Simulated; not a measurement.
Timings for AuI2: PBE, CCSD(T) and more

AuI2 has 3 atoms, and is taken here with a charge of −1 and with spin multiplicity 1. A run at the CCSD(T)/def2-TZVPD level (161 basis functions) needed 33 s, on 4 threads of an Arm Neoverse V1, building on an earlier run.

Neighbour distances: Au–I 2.59 Å. Single points, computed with an electronic-structure code. Settings: def2-TZVPD (161 functions); no search from other starts; core potential; started from an earlier run. Hardware for each run: 4 threads of an Arm Neoverse V1.

Method     Energy (hartree)  Correlation energy (hartree)  HOMO–LUMO gap (eV)  Wall time  Notes
BLYP-D4    −731.25760        –                             3.50                1.6 s
PBE-D4     −731.40117        –                             3.60                1.6 s
B97M-V     −731.33046        –                             4.12                6.0 s
r²SCAN-D4  −731.67400        –                             4.09                3.5 s      also forces
HF         −728.32791        –                             8.61                1.8 s
PBE0-D4    −731.40777        –                             5.46                2.3 s
ωB97M-V    −731.26051        –                             7.80                7.5 s
PBE-QIDH   −730.91636        –                             –                   3.9 s      8 frozen orbitals
RPA@PBE    −730.06949        −1.78645                      –                   4.1 s      8 frozen orbitals
CCSD(T)    −729.70683        −1.37890                      –                   33 s       8 frozen orbitals

No ratio to PBE-D4 is drawn for the higher levels, because of different settings or a start from an earlier run.

The CCSD(T) run was launched with:
    dft run in.yaml --threads 4 --pin off --events-out ev --progress --plain --max-ram 3916MiB

Times are wall-clock times, each measured once on a shared host, where other jobs can slow it. The program was a development build of December 2026, and later builds may differ in speed. The results hold for the settings shown, and need not be converged.
